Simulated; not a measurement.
# How long does CCSD(T) take for CHBBr?

CHBBr has 4 atoms, and is taken here as neutral and with spin multiplicity 2. A run at the CCSD(T)/def2-TZVPP level (124 basis functions) took 63 s, on 2 threads of an Arm Neoverse V2. Every run below took under five minutes.

Neighbour distances: C–Br 1.99 Å, B–Br 2.04 Å, C–H 1.20 Å. Single points, run with an electronic-structure code. Settings: def2-TZVPP (124 functions); unrestricted. Each run used 2 threads of an Arm Neoverse V2.

| Method | Energy (hartree) | Correlation energy (hartree) | Wall time | Notes |
| --- | --- | --- | --- | --- |
| PBE-D4 | −2636.99191 | – | 2.6 s |  |
| r²SCAN-D4 | −2637.40797 | – | 26 s |  |
| B3LYP-D4 | −2637.49336 | – | 3.6 s |  |
| PBE0-D4 | −2637.07774 | – | 7.0 s |  |
| ωB97M-V | −2637.28271 | – | 11 s |  |
| CCSD(T) | −2635.85527 | −0.55680 | 63 s | 11 frozen orbitals |

No ratio to PBE-D4 is drawn for the higher levels, because of different settings or searches for a lower state. ⟨S²⟩ of the unrestricted determinant reaches 1.14, against 0.75 for a pure spin state. The T1 diagnostic reaches 0.055, so coupled cluster is less dependable here than usual.

The CCSD(T) run was launched with `dft run in.yaml --threads 2 --pin off --events-out ev --progress --plain --max-ram 4352MiB`.

Times are wall-clock times, each measured once on a host shared with other jobs, which makes it rough. The program was a development build of December 2026, and later builds may differ in speed. Unless noted, its times include a search for a lower state from other starts. Results belong to these settings; their convergence is not shown here.
